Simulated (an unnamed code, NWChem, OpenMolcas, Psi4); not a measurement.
# Timings for NH2: PBE, CCSD(T) and more

NH2 (SMILES [NH2]) has 3 atoms, and is taken here as neutral and with spin multiplicity 4, which need not be its ground state. A run at the CCSD(T)/def2-TZVPPD level (71 basis functions) finished in Psi4, on 1 thread of an Intel Xeon at 2.5 GHz (Skylake/Cascade Lake).

Neighbour distances: N–H 1.01 Å. Single points, run with the unnamed code. Settings: 3-21G (13 functions); unrestricted. Each run used 1 thread of an Arm Neoverse V1.

| Method | Energy (hartree) | Correlation energy (hartree) | Wall time | Notes |
| --- | --- | --- | --- | --- |
| PBE | −55.17796 | – | 0.58 s |  |
| SVWN5 | −54.76554 | – | 0.38 s |  |
| r²SCAN | −55.22146 | – | 1.6 s |  |
| HF | −54.96191 | – | 0.08 s |  |
| B3LYP | −55.25094 | – | 0.62 s |  |
| HSE06 | −55.18282 | – | 0.91 s |  |
| ωB97M-V | −55.21580 | – | 6.6 s |  |
| B2PLYP | −55.17265 | – | 0.66 s | 1 frozen orbital |
| MP2 | −55.02675 | −0.06484 | 0.08 s | 1 frozen orbital |
| RPA@PBE | −55.10064 | −0.14252 | 0.69 s | 1 frozen orbital |
| CCSD(T) | −55.04220 | −0.08029 | 0.24 s | 1 frozen orbital |
| CCSDT | −55.04244 | −0.08053 | 0.89 s | 1 frozen orbital |
| CCSDT(Q) | −55.04251 | −0.08060 | 1.5 s | 1 frozen orbital |
| CCSDTQ | −55.04252 | −0.08061 | 12 s | 1 frozen orbital |
| full CI | −55.04249 | – | 0.42 s | 1 frozen orbital |

No ratio to PBE is drawn for the higher levels, because of different settings or searches for a lower state. CCSDTQ lies 0.32 millihartree below CCSD(T).

Another geometry was used too. Neighbour distances: N–H 1.03 Å. Single points, run with Psi4 1.11. Settings: def2-TZVPPD (71 functions); unrestricted. Each run used 1 thread of an Intel Xeon at 2.5 GHz (Skylake/Cascade Lake).

| Method | Energy (hartree) | Correlation energy (hartree) | Dipole (D) | Notes |
| --- | --- | --- | --- | --- |
| PBE | −55.56151 | – | 1.50 | also forces |
| M06-L | −55.61208 | – | 1.60 | also forces |
| HF | −55.35392 | – | 1.73 | also forces |
| B3LYP | −55.63309 | – | 1.43 | also forces |
| B2PLYP | −55.58329 | – | – | 1 frozen orbital; density fitting for correlation |
| MP2 | −55.49946 | −0.14554 | – | 1 frozen orbital |
| MP3 | −55.51640 | −0.16248 | – | 1 frozen orbital |
| CCSD(T) | −55.52416 | −0.17024 | – | 1 frozen orbital |

MP2 gives 85 % of the correlation energy of CCSD(T).

Neighbour distances: N–H 1.01 Å. Single points, run with OpenMolcas 26.06. Settings: pcseg-0 (13 functions). Hardware for each run: 1 thread of an Intel Xeon Platinum 8175M (Skylake).

| Method | Energy (hartree) | Dipole (D) | Notes |
| --- | --- | --- | --- |
| PBE | −55.35788 | 1.69 | unrestricted |
| r²SCAN | −55.39353 | 1.74 | unrestricted |
| HF | −55.13171 | 1.80 | unrestricted |
| PBE0 | −55.36187 | 1.70 | unrestricted |
| CCSD(T) | −55.21309 | – | 1 frozen orbital; restricted open-shell |

Neighbour distances: N–H 1.03 Å. Single points, run with NWChem 7.3.0. Settings: def2-TZVPPD (71 functions); unrestricted. Each run used 1 thread of an Intel Xeon at 2.3 GHz.

| Method | Energy (hartree) | Correlation energy (hartree) | Dipole (D) | Notes |
| --- | --- | --- | --- | --- |
| HF | −55.35392 | – | 1.73 |  |
| PBE0 | −55.56775 | – | – |  |
| MP2 | −55.49946 | −0.14554 | – | 1 frozen orbital |
| CCSD(T) | −55.52416 | −0.17024 | – | 1 frozen orbital |

No ratio to HF is drawn for PBE0, MP2 or CCSD(T), since the runs differ in settings. MP2 gives 85 % of the correlation energy of CCSD(T).

The CCSD(T)/def2-TZVPPD (Psi4) run was launched with `psi4 -i calc.inp -o calc.out -n 1`.

Each time is the wall time of a single run on a host shared with other jobs, which makes it rough. The times of the unnamed code are those of a development build of December 2026. Unless noted, its times include a search for a lower state from other starts. Results belong to these settings; their convergence is not shown here.
